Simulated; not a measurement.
# Timings for Yb3S: PBE and r²SCAN

The system is a crystal of composition Yb3S. A run at the r²SCAN level (4 atoms, 12×12×4 k mesh) needed 50 s, on 1 thread of an Intel Xeon Platinum 8375C (Ice Lake). Every run below took under five minutes.

Cell: 4 atoms, space group P-3m1, edges of 3.794, 3.794 and 9.616 Å, angles of 90°, 90° and 120°, 29.97 Å³ per atom. Single points with forces and stress, computed with an electronic-structure code. Settings: a 12×12×4 k mesh; no spin polarisation. Each one ran with 1 thread of an Intel Xeon Platinum 8375C (Ice Lake).
- PBE (plane waves to 420 eV with PAW; also bands on a path, DOS, Bader charges, populations and fields on a grid): 68 s; no gap, pressure 0.0 GPa, largest force 0.000 eV/Å
- r²SCAN (plane waves to 500 eV with PAW): 50 s; no gap, pressure −0.4 GPa, largest force 0.073 eV/Å

No cost ratio is given, since the runs differ in settings.

The r²SCAN run was launched with `dft run input.yaml --threads 1 --pin off --max-ram 2560MiB --backend cpu --events-out ev --progress --plain --runs-dir out`.

Each time is the wall time of a single run on a shared host, where other jobs can slow it. The times of the program are those of a development build of December 2026. Results belong to these settings; their convergence is not shown here.
